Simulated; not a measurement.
# NbSiH4O4Cl5: results and run times by method

NbSiH4O4Cl5 has 15 atoms, and is taken here as neutral and with spin multiplicity 1. A run at the CCSD(T)/def2-TZVPP level took 67 s, on one NVIDIA H100 GPU and 4 threads of an AMD EPYC 7R13 (Zen 3). Every run below took under five minutes.

Neighbour distances: Nb–Cl 2.26 to 2.37 Å, Nb–O 2.23 Å, Si–O 1.62 to 1.72 Å, O–H 0.96 to 0.97 Å. Single points, computed with an electronic-structure code. Settings: def2-TZVPP; core potential. Each one ran with one NVIDIA H100 GPU and 4 threads of an AMD EPYC 7R13 (Zen 3).

| Method | Energy (hartree) | Dipole (D) | Wall time | Notes |
| --- | --- | --- | --- | --- |
| LDA | −2940.74577 | 2.44 | 3.2 s | also forces |
| PBE-D4 | −2950.19498 | 2.49 | 9.0 s | also forces |
| B97M-V | −2950.81058 | 2.55 | 7.0 s | also forces |
| r²SCAN-D4 | −2951.28536 | 2.56 | 7.3 s | also forces |
| B3LYP-D4 | −2951.68631 | 2.46 | 7.3 s | also forces |
| PBE0-D4 | −2950.35112 | 2.50 | 4.7 s | also forces |
| ωB97M-V | −2951.24327 | 2.48 | 13 s | also forces |
| PBE-QIDH | −2949.74358 | – | 9.2 s |  |
| MP2 | −2947.83333 | – | 6.7 s |  |
| CCSD(T) | −2947.99499 | – | 67 s |  |

No ratio to PBE-D4 is drawn for the higher levels, because of different settings or a GPU on a shared host.

Each time is the wall time of a single run on a shared host, where other jobs can slow it. Other jobs may have used the GPU too. The program was a development build of December 2026, and later builds may differ in speed. Unless noted, its times include a search for a lower state from other starts. Results belong to these settings; their convergence is not shown here.
